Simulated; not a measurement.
# How long does CCSDTQ take for ZnH?

ZnH has 2 atoms, and is taken here with a charge of +1 and with spin multiplicity 3, which need not be its ground state. A run at the CCSDTQ/def2-SVP level (36 basis functions) finished in 71 s, on one NVIDIA H100 GPU and 2 threads of an AMD EPYC 7R13 (Zen 3). Every run below took under five minutes.

Neighbour distances: Zn–H 1.62 Å. Single points, computed with an electronic-structure code. Settings: def2-SVP (36 functions); unrestricted.

| Method | Energy (hartree) | Correlation energy (hartree) | Wall time | Hardware | Notes |
| --- | --- | --- | --- | --- | --- |
| BLYP | −1779.33438 | – | 0.73 s | 1 thread, AMD EPYC 7R13 (Zen 3) |  |
| PBE | −1778.98125 | – | 0.61 s | 1 thread, AMD EPYC 7R13 (Zen 3) |  |
| r²SCAN | −1779.24635 | – | 1.6 s | 1 thread, AMD EPYC 7R13 (Zen 3) |  |
| HF | −1777.73288 | – | 0.25 s | 1 thread, AMD EPYC 7R13 (Zen 3) |  |
| B3LYP | −1779.30878 | – | 1.1 s | 1 thread, AMD EPYC 7R13 (Zen 3) |  |
| PBE0 | −1779.01537 | – | 0.79 s | 1 thread, AMD EPYC 7R13 (Zen 3) |  |
| ωB97M-V | −1779.15286 | – | 3.4 s | 1 thread, AMD EPYC 7R13 (Zen 3) |  |
| B2PLYP | −1778.92951 | – | 0.82 s | 1 thread, AMD EPYC 7R13 (Zen 3) | 9 frozen orbitals |
| RPA@PBE | −1778.06536 | −0.34700 | 0.73 s | 1 thread, AMD EPYC 7R13 (Zen 3) | 9 frozen orbitals |
| CCSD(T) | −1777.98375 | −0.25087 | 0.73 s | 1 thread, AMD EPYC 7R13 (Zen 3) | 9 frozen orbitals |
| CCSDT(Q) | −1777.98235 | −0.24947 | 7.5 s | 1 thread, AMD EPYC 7R13 (Zen 3) | 9 frozen orbitals |
| CCSDTQ | −1777.98267 | −0.24979 | 71 s | 1 × NVIDIA H100 + 2 threads, AMD EPYC 7R13 (Zen 3) | 9 frozen orbitals |

No ratio to PBE is drawn for the higher levels, because of different hardware or searches for a lower state. CCSDTQ lies 1.08 millihartree above CCSD(T). A busy host probably lengthened the run of CCSDTQ.

The CCSDTQ run was launched with `dft run in.yaml --threads 2 --pin off --events-out ev --progress --plain --max-ram 24576MiB --backend cuda --devices 0, --max-vram 18GiB`.

Times are wall-clock times, each measured once on a host shared with other jobs, which makes it rough. Other jobs may have used the GPU too. The program was a development build of December 2026, and later builds may differ in speed. Unless noted, its times include a search for a lower state from other starts. Results belong to these settings; their convergence is not shown here.
